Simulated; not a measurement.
# Ru15 at 3 levels of theory: results, times and hardware

The system is a supercell of composition Ru15. A run at the r²SCAN level (15 atoms, 4×4×2 k mesh) finished in 11 s, on 8 threads of an Intel Xeon Platinum 8488C (Sapphire Rapids). Every run below took under a minute.

Cell: 15 atoms, edges of 5.445, 5.445 and 8.574 Å, angles of 90°, 90° and 120°, 14.68 Å³ per atom. Single points with forces, computed with an electronic-structure code. Settings: a 4×4×2 k mesh; no spin polarisation. Hardware for each run: 8 threads of an Intel Xeon Platinum 8488C (Sapphire Rapids).

| Method | Basis | Gap (eV) | Largest force (eV/Å) | Wall time |
| --- | --- | --- | --- | --- |
| LDA | PAW (an earlier set), 420 eV | none | 0.153 | 5.3 s |
| PBEsol | PAW (an earlier set), 420 eV | none | 0.113 | 5.1 s |
| r²SCAN | PAW (an earlier set), 500 eV | none | 0.075 | 11 s |

No ratio to LDA is drawn for r²SCAN, since the runs differ in settings.

The r²SCAN run was launched with `dft run input.yaml --threads 8 --pin off --max-ram 18841MiB --backend cpu --events-out ev --progress --plain --runs-dir out`.

Times are wall-clock times, each measured once on a shared host, where other jobs can slow it. The times of the program are those of a development build of December 2026. The results hold for the settings shown, and need not be converged.
